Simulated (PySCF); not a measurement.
# Timings for C5H9NSi: KT3 and PBE0

C5H9NSi (SMILES C#CC1CC[SiH]1N) has 16 atoms, and is taken here as neutral and with spin multiplicity 1. An NMR calculation at the PBE0/pcSseg-1 level (171 basis functions) finished in 22 s in PySCF, on 1 thread of an Intel Xeon 6975P-C (Granite Rapids). Every run below took under a minute.

Neighbour distances include: Si–N 1.72 Å, Si–C 1.89 to 1.92 Å, C–C 1.21 to 1.56 Å, Si–H 1.49 Å. NMR calculations, computed with PySCF 2.14.0 (with in-house routines). Settings: pcSseg-1 (171 functions); density fitting. Each run used 1 thread of an Intel Xeon 6975P-C (Granite Rapids).
- KT3: 30 s; mean C shielding 139.3 ppm, mean H shielding 29.45 ppm, HOMO–LUMO gap 5.39 eV
- PBE0 (continuum solvent, chloroform; also field gradients): 22 s; mean C shielding 138.7 ppm, mean H shielding 29.28 ppm, HOMO–LUMO gap 7.74 eV

No ratio is drawn from the two times, since the runs differ in settings.

Each time is the wall time of a single run on a host shared with other jobs, which makes it rough. Results belong to these settings; their convergence is not shown here.
